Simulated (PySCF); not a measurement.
# How long does PBE0 take for C6H7NS?

C6H7NS (SMILES CSc1ccncc1) has 15 atoms, and is taken here as neutral and with spin multiplicity 1. An NMR calculation at the PBE0/pcSseg-2 level (393 basis functions) took 3.1 min in PySCF, on 2 threads of an Intel Xeon at 2.5 GHz. Every run below took under five minutes.

Neighbour distances: C–S 1.74 to 1.79 Å, C–N 1.33 Å, C–C 1.38 to 1.40 Å, C–H 1.08 to 1.09 Å. NMR calculations, computed with PySCF 2.14.0 (with in-house routines). Settings: pcSseg-2 (393 functions); density fitting. Each one ran with 2 threads of an Intel Xeon at 2.5 GHz.

| Method | Mean C shielding (ppm) | Mean H shielding (ppm) | HOMO–LUMO gap (eV) | Wall time | Notes |
| --- | --- | --- | --- | --- | --- |
| KT3 | 67.6 | 26.23 | 4.05 | 3.3 min |  |
| B97-2 | 62.2 | 26.11 | 5.58 | 2.6 min |  |
| PBE0 | 60.5 | 25.97 | 5.84 | 3.1 min | also field gradients |
| ωB97X-D | 59.2 | 26.07 | 9.30 | 3.6 min |  |

With matching settings and hardware, ωB97X-D took about 1.1 times as long as KT3. No ratio to KT3 is drawn for PBE0, since the runs differ in settings.

Each time is the wall time of a single run on a shared host, where other jobs can slow it. The results hold for the settings shown, and need not be converged.
